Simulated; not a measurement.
# How long does PBE0 take for Sn2H4F2?

Sn2H4F2 (SMILES [F][SnH]([F])[SnH3]) has 8 atoms, and is taken here as neutral and with spin multiplicity 3, which need not be its ground state. A run at the PBE0/def2-TZVPD level (228 basis functions) took 17 s, on 2 threads of an Intel Xeon Platinum 8488C (Sapphire Rapids).

Neighbour distances: Sn–Sn 2.80 Å, Sn–F 1.95 Å, Sn–H 1.71 to 1.72 Å. Single point, run with an electronic-structure code. Settings: def2-TZVPD (228 functions); unrestricted; core potential. PBE0 took 17 s on 2 threads of an Intel Xeon Platinum 8488C (Sapphire Rapids). Result: energy −630.48109 hartree.

Another geometry was used too. Neighbour distances: Sn–Sn 2.77 Å, Sn–F 1.97 Å, Sn–H 1.69 to 1.75 Å. Single point, run with an electronic-structure code. Settings: def2-SVP (100 functions); unrestricted; no search from other starts; core potential. r²SCAN-D4 took 3.3 s on 2 threads of an Intel Xeon Platinum 8488C (Sapphire Rapids). Result: energy −630.46260 hartree.

The PBE0/def2-TZVPD run was launched with `dft run input.yaml --threads 2 --pin off --max-ram 4350MiB --events-out events.jsonl --progress --plain --runs-dir runs`.

Each time is the wall time of a single run on a shared host, where other jobs can slow it. The program was a development build of December 2026, and later builds may differ in speed. Unless noted, its times include a search for a lower state from other starts. Results belong to these settings; their convergence is not shown here.
